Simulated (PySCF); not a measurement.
# Timings for C4H8Ge: PBE, B3LYP and more

C4H8Ge has 13 atoms, and is taken here as neutral and with spin multiplicity 1. An NMR calculation at the B3LYP/pcSseg-1 level (149 basis functions) finished in 15 s in PySCF, on 1 thread of an Arm Neoverse V1.

Neighbour distances: Ge–C 1.99 to 2.42 Å, C–C 1.34 to 1.52 Å, Ge–H 1.54 Å, C–H 1.09 to 1.10 Å. NMR calculations, run with PySCF 2.14.0 (with in-house routines). Settings: pcSseg-1 (149 functions); density fitting. Each one ran with 1 thread of an Arm Neoverse V1.

| Method | Mean C shielding (ppm) | Mean H shielding (ppm) | HOMO–LUMO gap (eV) | Wall time |
| --- | --- | --- | --- | --- |
| KT3 | 105.7 | 27.81 | 5.00 | 22 s |
| PBE | 98.3 | 27.57 | 4.97 | 23 s |
| B3LYP | 96.9 | 27.87 | 6.58 | 15 s |
| BHandHLYP | 102.7 | 28.01 | 9.00 | 12 s |
| PBE0 | 103.1 | 27.71 | 7.01 | 13 s |

At the same numerical settings on the same kind of machine, B3LYP took about 0.66 times as long as PBE. A ratio under one can come from fewer iterations or a quieter host. No ratio to PBE is drawn for BHandHLYP or PBE0, because of possibly different loads on the hosts.

Each time is the wall time of a single run on a shared host, where other jobs can slow it. Results belong to these settings; their convergence is not shown here.
